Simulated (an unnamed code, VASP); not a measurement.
# Nb4N4: results and run times by method

The system is a slab of composition Nb4N4. A run at the r²SCAN+rVV10 level (8 atoms, 12×12×1 k mesh) finished in 43 s in the unnamed code, on 4 threads of an Intel Xeon at 2.7 GHz.

Starting cell: 8 atoms, edges of 3.104, 3.104 and 20.585 Å, angles of 90°. Relaxation of the atoms, computed with VASP 6.6.1. Settings: plane waves to 520 eV with PAW (N, Nb_sv); a 12×12×1 k mesh; no spin polarisation. PBE with 2 MPI ranks on an Intel Xeon 6975P-C (Granite Rapids). Result: no gap.

Another structure of this composition: 8 atoms, edges of 3.114, 3.114 and 25.568 Å, angles of 90°. Single point with forces and fields on a grid, run with the unnamed code. Settings: plane waves to 500 eV with PAW (an earlier set); a 12×12×1 k mesh; no spin polarisation. r²SCAN+rVV10 took 43 s on 4 threads of an Intel Xeon at 2.7 GHz. Result: no gap, largest force 2.565 eV/Å.

The forces show that the atoms are well away from equilibrium.

The r²SCAN+rVV10 run was launched with `dft run input.yaml --threads 4 --pin off --max-ram 11264MiB --backend cpu --events-out ev --progress --plain --runs-dir out`.

Times are wall-clock times, each measured once on a shared host, where other jobs can slow it. The times of the unnamed code are those of a development build of December 2026. Results belong to these settings; their convergence is not shown here.
